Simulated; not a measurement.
# How long does CCSD(T) take for C5H13B?

C5H13B has 19 atoms, and is taken here with a charge of +1 and with spin multiplicity 2. A run at the CCSD(T)/def2-SVP level (149 basis functions) finished in 2.7 min, on 4 threads of an Arm Neoverse V1, building on an earlier run. Every run below took under five minutes.

Neighbour distances: C–C 1.54 Å, B–C 1.58 to 1.59 Å, C–H 1.11 to 1.12 Å. Single points, computed with an electronic-structure code. Settings: unrestricted; no search from other starts. Each run used 4 threads of an Arm Neoverse V1.
- PBE-D4 (def2-TZVP, 264 functions; started from an earlier run): 6.5 s; energy −222.62993 hartree
- PBE0-D4 (def2-TZVP, 264 functions): 12 s; energy −222.66609 hartree
- ωB97X-V (def2-TZVP, 264 functions; started from an earlier run): 52 s; energy −222.87560 hartree
- CCSD(T) (def2-SVP, 149 functions; 6 frozen orbitals; started from an earlier run): 2.7 min; energy −222.00831 hartree, correlation energy −0.90713 hartree

No ratio to PBE-D4/def2-TZVP is drawn for PBE0-D4/def2-TZVP, ωB97X-V/def2-TZVP or CCSD(T)/def2-SVP, because of different settings or a start from an earlier run.

The CCSD(T)/def2-SVP run was launched with `dft run in.yaml --threads 4 --pin off --events-out ev --progress --plain --max-ram 4787MiB`.

Times are wall-clock times, each measured once on a host shared with other jobs, which makes it rough. The program was a development build of December 2026, and later builds may differ in speed. The results hold for the settings shown, and need not be converged.
